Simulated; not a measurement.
# C2H6Hg at 7 levels of theory: results, times and hardware

C2H6Hg has 9 atoms, and is taken here with a charge of +1 and with spin multiplicity 2. A run at the B2PLYP/def2-TZVP level (141 basis functions) needed 6.5 s, on 2 threads of an Intel Xeon Platinum 8375C (Ice Lake), building on an earlier run. Every run below took under a minute.

Neighbour distances: Hg–C 2.10 Å, C–H 1.09 Å. Single points, computed with an electronic-structure code. Settings: def2-TZVP (141 functions); unrestricted; no search from other starts; core potential; started from an earlier run. Each one ran with 2 threads of an Intel Xeon Platinum 8375C (Ice Lake).

| Method | Energy (hartree) | Wall time | Notes |
| --- | --- | --- | --- |
| PBE-D4 | −232.91323 | 4.0 s |  |
| r²SCAN-D4 | −233.01134 | 6.0 s |  |
| HF | −231.45158 | 2.8 s |  |
| BHLYP-D4 | −232.81043 | 5.5 s |  |
| PBE0-D4 | −232.88813 | 5.5 s |  |
| ωB97M-V | −232.83757 | 13 s |  |
| B2PLYP | −232.71165 | 6.5 s | 2 frozen orbitals |

No ratio to PBE-D4 is drawn for the higher levels, because of a start from an earlier run.

The B2PLYP run was launched with `dft run in.yaml --threads 2 --pin off --events-out ev --progress --plain --max-ram 4352MiB`.

Times are wall-clock times, each measured once on a host shared with other jobs, which makes it rough. The program was a development build of December 2026, and later builds may differ in speed. The results hold for the settings shown, and need not be converged.
